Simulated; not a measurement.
# C4H7Al: results and run times by method

C4H7Al (SMILES CC=C=[CH][AlH2]) has 12 atoms, and is taken here as neutral and with spin multiplicity 1. A run at the r²SCAN-D4/def2-SVP level (109 basis functions) finished in 1.8 s, on 2 threads of an Arm Neoverse V2. Every run below took under ten seconds.

Neighbour distances: Al–C 1.97 Å, C–C 1.30 to 1.50 Å, Al–H 1.55 Å, C–H 1.08 to 1.09 Å. Single points, computed with an electronic-structure code. Hardware for each run: 2 threads of an Arm Neoverse V2.
- r²SCAN-D4 (def2-SVP, 109 functions; no search from other starts): 1.8 s; energy −398.67475 hartree
- HF (STO-3G, 36 functions): 0.12 s; energy −392.61406 hartree

No ratio is drawn from the two times, since the runs differ in settings.

The r²SCAN-D4/def2-SVP run was launched with `dft run input.yaml --threads 2 --pin off --max-ram 4350MiB --events-out events.jsonl --progress --plain --runs-dir runs`.

Times are wall-clock times, each measured once on a host shared with other jobs, which makes it rough. The times of the program are those of a development build of December 2026. Unless noted, its times include a search for a lower state from other starts. The results hold for the settings shown, and need not be converged.
